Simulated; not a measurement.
# How long does r²SCAN take for K2NaN3H6?

The system is a periodic cell of composition K2NaN3H6. A run at the r²SCAN level (48 atoms, 4×4×3 k mesh) needed 7.1 min, on 1 thread of an Arm Neoverse N1.

Cell: 48 atoms, space group P4_2/m, edges of 7.004, 7.004 and 12.362 Å, angles of 90°, 12.64 Å³ per atom. Single points with forces, stress, populations and field gradients, run with an electronic-structure code. Settings: a 4×4×3 k mesh; no spin polarisation. Each run used 1 thread of an Arm Neoverse N1.

| Method | Basis | Gap (eV) | Pressure (GPa) | Largest force (eV/Å) | Wall time | Notes |
| --- | --- | --- | --- | --- | --- | --- |
| PBE | PAW, 420 eV | 2.14 | 1.0 | 0.013 | 3.4 min |  |
| r²SCAN | PAW, 500 eV | 2.58 | −0.8 | 0.280 | 7.1 min | also fields on a grid |

No ratio is drawn from the two times, since the runs differ in settings.

The r²SCAN run was launched with `dft run input.yaml --threads 1 --pin off --max-ram 3072MiB --backend cpu --events-out ev --progress --plain --runs-dir out`.

Each time is the wall time of a single run on a host shared with other jobs, which makes it rough. The times of the program are those of a development build of December 2026. Gaps are read on the k mesh, which can miss the band edges. Results belong to these settings; their convergence is not shown here.
